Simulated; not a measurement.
# Timings for AlN2H4: HF and r²SCAN

AlN2H4 has 7 atoms, and is taken here with a charge of −1 and with spin multiplicity 1. A run at the r²SCAN-D4/def2-SVPD level (96 basis functions) needed 2.1 s, on 1 thread of an Intel Xeon Platinum 8259CL (Cascade Lake). Every run below took under ten seconds.

Neighbour distances: Al–N 1.98 Å, N–N 1.24 Å, Al–H 1.62 to 1.63 Å, N–H 1.07 Å. Single points, run with an electronic-structure code. Each one ran with 1 thread of an Intel Xeon Platinum 8259CL (Cascade Lake).
- r²SCAN-D4 (def2-SVPD, 96 functions; no search from other starts): 2.1 s; energy −354.05032 hartree
- HF (STO-3G, 23 functions): 0.16 s; energy −348.60041 hartree

No ratio is drawn from the two times, since the runs differ in settings.

The r²SCAN-D4/def2-SVPD run was launched with `dft run input.yaml --threads 1 --pin off --max-ram 2610MiB --events-out events.jsonl --progress --plain --runs-dir runs`.

Times are wall-clock times, each measured once on a shared host, where other jobs can slow it. The program was a development build of December 2026, and later builds may differ in speed. Unless noted, its times include a search for a lower state from other starts. The results hold for the settings shown, and need not be converged.
